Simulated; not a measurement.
How long does PBE0 take for C9H6N2?

C9H6N2 (SMILES N#Cc1ccc2ccccn12) has 17 atoms, and is taken here as neutral and with spin multiplicity 1. A run at the PBE0-D4/def2-TZVP level (377 basis functions) finished in 7.5 s, on 8 threads of an Intel Xeon Platinum 8259CL (Cascade Lake). Every run below took under ten seconds.

Neighbour distances: C–N 1.15 to 1.39 Å, C–C 1.36 to 1.41 Å, C–H 1.07 to 1.08 Å. Single points, computed with an electronic-structure code. Each one ran with 8 threads of an Intel Xeon Platinum 8259CL (Cascade Lake).

Method     Basis                     Energy (hartree)  HOMO–LUMO gap (eV)  Wall time  Notes
r²SCAN-D4  def2-SVP (184 functions)  −455.46135        3.36                2.3 s      no search from other starts
HF         STO-3G (61 functions)     −447.55906        –                   0.48 s

No ratio is drawn from the two times, since the runs differ in settings.

Another geometry was used too. Neighbour distances: C–N 1.17 to 1.41 Å, C–C 1.37 to 1.42 Å, C–H 1.09 Å. Single point, computed with an electronic-structure code. Settings: def2-TZVP (377 functions). PBE0-D4 took 7.5 s on 8 threads of an Intel Xeon Platinum 8259CL (Cascade Lake). Result: energy −455.69216 hartree.

The PBE0-D4/def2-TZVP run was launched with:
    dft run input.yaml --threads 8 --pin off --max-ram 13920MiB --events-out events.jsonl --progress --plain --runs-dir runs

Times are wall-clock times, each measured once on a host shared with other jobs, which makes it rough. The times of the program are those of a development build of December 2026. Unless noted, its times include a search for a lower state from other starts. The results hold for the settings shown, and need not be converged.
